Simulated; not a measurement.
# HfSi5: results and run times by method

HfSi5 has 6 atoms, and is taken here as neutral and with spin multiplicity 3, which need not be its ground state. A run at the PBE0-D4/def2-TZVP level (225 basis functions) took 18 s, on 4 threads of an Arm Neoverse V2, building on an earlier run.

Neighbour distances: Hf–Si 2.57 to 2.70 Å, Si–Si 2.35 to 2.58 Å. Single points, run with an electronic-structure code. Settings: def2-TZVP (225 functions); unrestricted; no search from other starts; core potential; started from an earlier run. Hardware for each run: 4 threads of an Arm Neoverse V2.

| Method | Energy (hartree) | Wall time |
| --- | --- | --- |
| BLYP-D4 | −1495.44819 | 7.5 s |
| PBE-D4 | −1494.78762 | 7.0 s |
| r²SCAN-D4 | −1495.35524 | 21 s |
| PBE0-D4 | −1494.85760 | 18 s |

No ratio to PBE-D4 is drawn for r²SCAN-D4 or PBE0-D4, because of a start from an earlier run.

The PBE0-D4 run was launched with `dft run in.yaml --threads 4 --pin off --events-out ev --progress --plain --max-ram 4787MiB`.

Times are wall-clock times, each measured once on a shared host, where other jobs can slow it. The times of the program are those of a development build of December 2026. Results belong to these settings; their convergence is not shown here.
